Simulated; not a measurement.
# AlSi2H7: results and run times by method

AlSi2H7 has 10 atoms, and is taken here as neutral and with spin multiplicity 1. A run at the CCSD(T)/def2-TZVPP level (224 basis functions) took 44 s, on 2 threads of an Arm Neoverse V2.

Neighbour distances include: Si–Si 2.19 Å, Al–Si 2.40 Å, Si–H 1.49 to 1.50 Å, Al–H 1.59 Å. No bond of normal length joins AlSi2H5 and H2, which come within 3.30 Å. Single points, computed with an electronic-structure code. Settings: def2-TZVPP (224 functions). Each one ran with 2 threads of an Arm Neoverse V2.

| Method | Energy (hartree) | Correlation energy (hartree) | HOMO–LUMO gap (eV) | Wall time | Notes |
| --- | --- | --- | --- | --- | --- |
| PBE-D4 | −825.10880 | – | – | 2.3 s |  |
| r²SCAN-D4 | −825.46520 | – | – | 4.3 s |  |
| B3LYP-D4 | −825.63660 | – | – | 2.8 s |  |
| PBE0-D4 | −825.18854 | – | 4.12 | 3.2 s |  |
| ωB97M-V | −825.45768 | – | – | 11 s |  |
| CCSD(T) | −824.20938 | −0.43742 | – | 44 s | 15 frozen orbitals |

At the same numerical settings on the same kind of machine, r²SCAN-D4 took about 1.9 times as long as PBE-D4, ωB97M-V about 4.7 times and CCSD(T) about 19 times.

The CCSD(T) run was launched with `dft run in.yaml --threads 2 --pin off --events-out ev --progress --plain --max-ram 4352MiB`.

Times are wall-clock times, each measured once on a shared host, where other jobs can slow it. The program was a development build of December 2026, and later builds may differ in speed. Unless noted, its times include a search for a lower state from other starts. The results hold for the settings shown, and need not be converged.
